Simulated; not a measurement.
Timings for C3H6N2: BLYP, CCSD(T) and more

C3H6N2 (SMILES N=C1CCN1) has 11 atoms, and is taken here as neutral and with spin multiplicity 1. A run at the CCSD(T)/def2-TZVPP level (239 basis functions) took 1.8 min, on 4 threads of an Arm Neoverse V1. Every run below took under five minutes.

Neighbour distances: C–N 1.26 to 1.46 Å, C–C 1.52 to 1.55 Å, N–H 1.01 to 1.02 Å, C–H 1.09 Å. Single points, run with an electronic-structure code. Each one ran with 4 threads of an Arm Neoverse V1.

Method        Basis                       Energy (hartree)  Correlation energy (hartree)  HOMO–LUMO gap (eV)  Dipole (D)  Wall time  Notes
BLYP-D4       def2-TZVPP (239 functions)  −227.41248        –                             5.35                –           1.7 s
revPBE-D4     def2-TZVPP (239 functions)  −227.44924        –                             5.40                –           1.7 s
B97M-V        def2-TZVPP (239 functions)  −227.47006        –                             5.99                –           8.0 s
r²SCAN-D4     def2-TZVPP (239 functions)  −227.35402        –                             5.93                3.27        4.0 s      also forces
CAM-B3LYP-D4  def2-TZVPP (239 functions)  −227.37542        –                             9.90                –           2.6 s
HSE06-D4      def2-TZVPP (239 functions)  −227.21213        –                             6.88                –           2.3 s
PBE0-D4       def2-TZVPP (239 functions)  −227.22499        –                             7.66                –           2.2 s
PBE-QIDH      def2-TZVPP (239 functions)  −227.18104        –                             –                   –           4.5 s      5 frozen orbitals
MP2           def2-QZVPP (465 functions)  −227.01128        −0.95777                      –                   –           19 s       5 frozen orbitals
RPA@PBE       def2-TZVPP (239 functions)  −227.42948        −1.43813                      –                   –           5.5 s      5 frozen orbitals
CCSD(T)       def2-TZVPP (239 functions)  −227.01162        −0.96845                      –                   –           1.8 min    5 frozen orbitals

On like hardware and at like settings, PBE-QIDH/def2-TZVPP took about 2.7 times as long as BLYP-D4/def2-TZVPP, RPA@PBE/def2-TZVPP about 3.2 times and CCSD(T)/def2-TZVPP about 64 times. No ratio to BLYP-D4/def2-TZVPP is drawn for r²SCAN-D4/def2-TZVPP or MP2/def2-QZVPP, since the runs differ in settings.

The CCSD(T)/def2-TZVPP run was launched with:
    dft run in.yaml --threads 4 --pin off --events-out ev --progress --plain --max-ram 10444MiB

Times are wall-clock times, each measured once on a shared host, where other jobs can slow it. The program was a development build of December 2026, and later builds may differ in speed. Unless noted, its times include a search for a lower state from other starts. Results belong to these settings; their convergence is not shown here.
